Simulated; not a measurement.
# The cost of calculations on Li15Nb16AlO48

The system is a supercell of composition Li15Nb16AlO48. A run at the HSE06 level (80 atoms, 1×1×1 k mesh) took 1.9 min, on 8 threads of an Arm Neoverse V2, building on an earlier run. Every run below took under five minutes.

Cell: 80 atoms, edges of 11.101 Å, angles of 55.7°, 10.90 Å³ per atom. Single points with forces, run with an electronic-structure code. Settings: a 1×1×1 k mesh; no spin polarisation. Each one ran with 8 threads of an Arm Neoverse V2.

| Method | Basis | Gap (eV) | Largest force (eV/Å) | Wall time | Notes |
| --- | --- | --- | --- | --- | --- |
| PBE | PAW (an earlier set), 420 eV | 0.41 | 0.013 | 3.0 s | started from an earlier run |
| r²SCAN | PAW (an earlier set), 500 eV | 0.45 | 0.181 | 11 s |  |
| HSE06 | PAW (an earlier set), 420 eV | 0.84 | 0.563 | 1.9 min | started from an earlier run; also populations and analysis of states |

No ratio to PBE is drawn for r²SCAN or HSE06, since the runs differ in settings. The gap is 0.43 eV wider with HSE06 than with PBE. At one k point in this cell, the results of HSE06 may be off.

The HSE06 run was launched with `dft run input.yaml --threads 8 --pin off --max-ram 19783MiB --backend cpu --events-out ev --progress --plain --runs-dir out`.

Each time is the wall time of a single run on a host shared with other jobs, which makes it rough. The program was a development build of December 2026, and later builds may differ in speed. Gaps lie between the cell's highest filled and lowest empty level on the k mesh. The 1×1×1 mesh is coarse, and a denser one would cost more. The results hold for the settings shown, and need not be converged.
